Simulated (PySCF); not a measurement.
# C4H4BrCl2F: results and run times by method

C4H4BrCl2F (SMILES C=C(CF)C(Cl)(Cl)Br) has 12 atoms, and is taken here as neutral and with spin multiplicity 1. An NMR calculation at the PBE0/pcSseg-1 level (194 basis functions) needed 16 s in PySCF, on 1 thread of an AMD EPYC 9R45 (Zen 5). Every run below took under a minute.

Neighbour distances include: C–Br 1.98 Å, C–Cl 1.76 to 1.77 Å, C–F 1.36 Å, C–C 1.33 to 1.51 Å. NMR calculation, run with PySCF 2.14.0 (with in-house routines). Settings: pcSseg-1 (194 functions); density fitting; continuum solvent, benzene. PBE0 took 16 s on 1 thread of an AMD EPYC 9R45 (Zen 5). Result: mean C shielding 66.1 ppm, mean H shielding 25.61 ppm, HOMO–LUMO gap 6.32 eV.

Another geometry was used too. Neighbour distances include: C–Br 1.97 Å, C–Cl 1.78 to 1.79 Å, C–F 1.37 Å, C–C 1.32 to 1.51 Å. NMR calculation, computed with PySCF 2.14.0 (with in-house routines). Settings: pcSseg-1 (194 functions); density fitting; continuum solvent, benzene. KT3 took 12 s on 1 thread of an AMD EPYC 9R45 (Zen 5). Result: mean C shielding 65.0 ppm, mean H shielding 25.81 ppm, HOMO–LUMO gap 4.46 eV.

Each time is the wall time of a single run on a shared host, where other jobs can slow it. The results hold for the settings shown, and need not be converged.
